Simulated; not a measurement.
# What HF and r²SCAN cost for BPNH2F3

BPNH2F3 (SMILES FBN=[PH](F)F) has 8 atoms, and is taken here as neutral and with spin multiplicity 1. A run at the r²SCAN-D4/def2-SVP level (98 basis functions) finished in 1.5 s, on 1 thread of an Intel Xeon 6975P-C (Granite Rapids).

Neighbour distances include: P–F 1.59 Å, P–N 1.54 Å, B–F 1.33 Å, B–N 1.39 Å. Single points, run with an electronic-structure code. Each run used 1 thread of an Intel Xeon 6975P-C (Granite Rapids).
- r²SCAN-D4 (def2-SVP, 98 functions; no search from other starts): 1.5 s; energy −721.21557 hartree, HOMO–LUMO gap 6.59 eV
- HF (STO-3G, 36 functions): 0.20 s; energy −710.27279 hartree

No cost ratio is given, since the runs differ in settings.

The r²SCAN-D4/def2-SVP run was launched with `dft run input.yaml --threads 1 --pin off --max-ram 2610MiB --events-out events.jsonl --progress --plain --runs-dir runs`.

Each time is the wall time of a single run on a shared host, where other jobs can slow it. The times of the program are those of a development build of December 2026. Unless noted, its times include a search for a lower state from other starts. Results belong to these settings; their convergence is not shown here.
